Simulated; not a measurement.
# Timings for C2H9B3: r²SCAN and PBE0

C2H9B3 (SMILES BC(B)BC) has 14 atoms, and is taken here as neutral and with spin multiplicity 3, which need not be its ground state. A run at the PBE0/def2-SVPD level (172 basis functions) took 30 s, on 2 threads of an Arm Neoverse V1.

Neighbour distances: B–C 1.56 to 1.58 Å, C–H 1.10 to 1.11 Å, B–H 1.21 Å. Single point, run with an electronic-structure code. Settings: def2-SVPD (172 functions); unrestricted. PBE0 took 30 s on 2 threads of an Arm Neoverse V1. Result: energy −155.63122 hartree.

Another geometry was used too. Neighbour distances: B–C 1.56 to 1.58 Å, C–H 1.09 Å, B–H 1.17 Å. Single point, computed with an electronic-structure code. Settings: def2-SVP (115 functions); unrestricted; no search from other starts. r²SCAN-D4 took 8.1 s on 2 threads of an Arm Neoverse V1. Result: energy −155.73113 hartree.

The PBE0/def2-SVPD run was launched with `dft run input.yaml --threads 2 --pin off --max-ram 4350MiB --events-out events.jsonl --progress --plain --runs-dir runs`.

Times are wall-clock times, each measured once on a shared host, where other jobs can slow it. The times of the program are those of a development build of December 2026. Unless noted, its times include a search for a lower state from other starts. Results belong to these settings; their convergence is not shown here.
